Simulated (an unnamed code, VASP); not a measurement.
# Ca3SnH2 at 2 levels of theory: results, times and hardware

The system is a crystal of composition Ca3SnH2. A relaxation of cell and atoms at the r²SCAN+rVV10 level (6 atoms, 8×8×2 k mesh) finished in 76 min in VASP, with 1 MPI rank on an AMD EPYC (Zen 5).

Starting cell: 6 atoms, space group P4/mmm, edges of 3.401, 3.401 and 10.858 Å, angles of 90°, 20.93 Å³ per atom. Relaxation of cell and atoms, run with VASP 6.6.1. Settings: plane waves to 550 eV with PAW (Ca_sv, H, Sn_d); an 8×8×2 k mesh; no spin polarisation. r²SCAN+rVV10 took 76 min with 1 MPI rank on an AMD EPYC (Zen 5). Result: relaxed volume 21.82 Å³/atom, no gap.

The time of r²SCAN+rVV10 includes a first relaxation with PBE, which took 12 min.

Starting cell: 6 atoms, space group P4/mmm, edges of 3.507, 3.507 and 10.749 Å, angles of 90°, 22.03 Å³ per atom. Relaxation of cell and atoms, computed with the unnamed code. Settings: plane waves to 420 eV with PAW; a 6×6×2 k mesh; no spin polarisation; PBEsol. Result: relaxed volume 20.93 Å³/atom, no gap.

Each step of the r²SCAN+rVV10 run was launched with `mpirun -np 1 vasp_std > vasp.out`.

Times are wall-clock times, each measured once on a host shared with other jobs, which makes it rough. Results belong to these settings; their convergence is not shown here.
